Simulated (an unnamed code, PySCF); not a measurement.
Timings for C5H11OP: CCSD(T) and more

C5H11OP (SMILES CP(C)(=O)C1CC1) has 18 atoms, and is taken here as neutral and with spin multiplicity 1. A run at the CCSD(T)/def2-SVP level (157 basis functions) finished in 48 s in the unnamed code, on 4 threads of an Arm Neoverse V1.

Neighbour distances: P–O 1.47 Å, C–P 1.82 to 1.83 Å, C–C 1.49 to 1.50 Å, C–H 1.08 to 1.09 Å. NMR calculations with field gradients, run with PySCF 2.14.0 (with in-house routines). Settings: density fitting. Hardware for each run: 1 thread of an AMD EPYC 9R45 (Zen 5).

Method  Basis                         Mean C shielding (ppm)  Mean H shielding (ppm)  HOMO–LUMO gap (eV)
KT2     ANO-RCC-VDZP (157 functions)  179.7                   30.75                   5.71
PBE0    pcSseg-1 (181 functions)      175.7                   30.72                   8.55

Another geometry was used too. Neighbour distances: P–O 1.50 Å, C–P 1.81 to 1.83 Å, C–C 1.50 to 1.51 Å, C–H 1.09 to 1.10 Å. Single points, run with the unnamed code. Each one ran with 4 threads of an Arm Neoverse V1.

Method   Basis                       Energy (hartree)  Correlation energy (hartree)  Wall time  Notes
MP2      def2-TZVPP (382 functions)  −612.74125        −1.25668                      12 s       11 frozen orbitals
CCSD(T)  def2-SVP (157 functions)    −612.15517        −1.11884                      48 s       11 frozen orbitals

No cost ratio is given, since the runs differ in settings.

Neighbour distances: P–O 1.47 Å, C–P 1.82 to 1.83 Å, C–C 1.49 to 1.50 Å, C–H 1.08 to 1.09 Å. Single point, computed with the unnamed code. Settings: def2-SVP (157 functions); no search from other starts. r²SCAN-D4 took 2.6 s on 4 threads of an Arm Neoverse V1. Result: energy −613.24429 hartree.

The CCSD(T)/def2-SVP run was launched with:
    dft run input.yaml --threads 4 --pin off --max-ram 7830MiB --events-out events.jsonl --progress --plain --runs-dir runs

Each time is the wall time of a single run on a host shared with other jobs, which makes it rough. The unnamed code was a development build of December 2026, and later builds may differ in speed. Unless noted, its times include a search for a lower state from other starts. The results hold for the settings shown, and need not be converged.
